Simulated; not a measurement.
# CaY15O23 at 3 levels of theory: results, times and hardware

The system is a supercell of composition CaY15O23 with a charge of +1 per cell. A run at the HSE06 level (39 atoms, 1×1×1 shifted k mesh) took 28 s, on 8 threads of an Intel Xeon Platinum 8581C (Emerald Rapids), building on an earlier run. Every run below took under a minute.

Cell: 39 atoms, edges of 9.229 Å, angles of 109.5°, 15.52 Å³ per atom. Single points with forces, computed with an electronic-structure code. Settings: a 1×1×1 shifted k mesh; no spin polarisation. Each run used 8 threads of an Intel Xeon Platinum 8581C (Emerald Rapids).

| Method | Basis | Gap (eV) | Largest force (eV/Å) | Wall time | Notes |
| --- | --- | --- | --- | --- | --- |
| PBE | PAW (an earlier set), 550 eV | 3.47 | 0.011 | 4.4 s |  |
| r²SCAN | PAW (an earlier set), 500 eV | 3.77 | 0.050 | 5.1 s |  |
| HSE06 | PAW (an earlier set), 420 eV | 4.81 | 0.168 | 28 s | started from an earlier run; also populations and analysis of states |

No ratio to PBE is drawn for r²SCAN or HSE06, since the runs differ in settings.

The HSE06 run was launched with `dft run input.yaml --threads 8 --pin off --max-ram 18841MiB --backend cpu --events-out ev --progress --plain --runs-dir out`.

Times are wall-clock times, each measured once on a host shared with other jobs, which makes it rough. The program was a development build of December 2026, and later builds may differ in speed. Gaps lie between the cell's highest filled and lowest empty level on the k mesh. The 1×1×1 mesh is coarse, and a denser one would cost more. Results belong to these settings; their convergence is not shown here.
